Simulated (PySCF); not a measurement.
# The cost of calculations on C4H4B2F4

C4H4B2F4 (SMILES FB(F)CC#CCB(F)F) has 14 atoms, and is taken here as neutral and with spin multiplicity 1. An NMR calculation at the PBE0/def2-SVPD level (244 basis functions) finished in 80 s in PySCF, on 1 thread of an AMD EPYC. Every run below took under five minutes.

Neighbour distances: B–F 1.31 to 1.32 Å, C–C 1.20 to 1.45 Å, B–C 1.58 Å, C–H 1.10 Å. NMR calculations, computed with PySCF 2.14.0 (with in-house routines). Settings: density fitting. Hardware for each run: 1 thread of an AMD EPYC.
- B97-D (pcSseg-0, 98 functions): 33 s; mean C shielding 148.9 ppm, mean H shielding 31.28 ppm, HOMO–LUMO gap 5.58 eV
- BHandHLYP (STO-3G, 54 functions; continuum solvent, acetonitrile): 13 s; mean C shielding 199.8 ppm, mean H shielding 31.76 ppm, HOMO–LUMO gap 11.36 eV
- PBE0 (def2-SVPD, 244 functions; also field gradients): 80 s; mean C shielding 157.0 ppm, mean H shielding 29.64 ppm, HOMO–LUMO gap 7.50 eV

No ratio to B97-D/pcSseg-0 is drawn for BHandHLYP/STO-3G or PBE0/def2-SVPD, since the runs differ in settings.

Each time is the wall time of a single run on a shared host, where other jobs can slow it. The results hold for the settings shown, and need not be converged.
